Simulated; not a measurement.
Timings for LiBeBSi: PBE0 and CCSD(T)

LiBeBSi has 4 atoms, and is taken here as neutral and with spin multiplicity 3, which need not be its ground state. A run at the CCSD(T)/def2-TZVPP level (111 basis functions) took 63 s, on 1 thread of an Intel Xeon at 2.5 GHz (Skylake/Cascade Lake).

Neighbour distances include: B–Si 1.81 Å, Be–Si 2.38 Å, Li–Si 2.68 Å, Be–B 1.84 Å. Single point, computed with an electronic-structure code. Settings: def2-TZVPP (111 functions); unrestricted. CCSD(T) (6 frozen orbitals) took 63 s on 1 thread of an Intel Xeon at 2.5 GHz (Skylake/Cascade Lake). Result: energy −335.91196 hartree, correlation energy −0.33690 hartree.

⟨S²⟩ of the unrestricted determinant reaches 2.39, against 2.00 for a pure spin state. The T1 diagnostic reaches 0.061, so coupled cluster is less dependable here than usual.

Another geometry was used too. Neighbour distances include: B–Si 1.86 Å, Be–Si 2.17 Å, Li–Si 2.80 Å, Be–B 1.70 Å. Single point, computed with an electronic-structure code. Settings: def2-TZVPD (119 functions); unrestricted. PBE0 took 20 s on 1 thread of an Intel Xeon at 2.5 GHz (Skylake/Cascade Lake). Result: energy −336.26688 hartree.

The CCSD(T)/def2-TZVPP run was launched with:
    dft run input.yaml --threads 1 --pin off --max-ram 2610MiB --events-out events.jsonl --progress --plain --runs-dir runs

Times are wall-clock times, each measured once on a host shared with other jobs, which makes it rough. The program was a development build of December 2026, and later builds may differ in speed. Unless noted, its times include a search for a lower state from other starts. The results hold for the settings shown, and need not be converged.
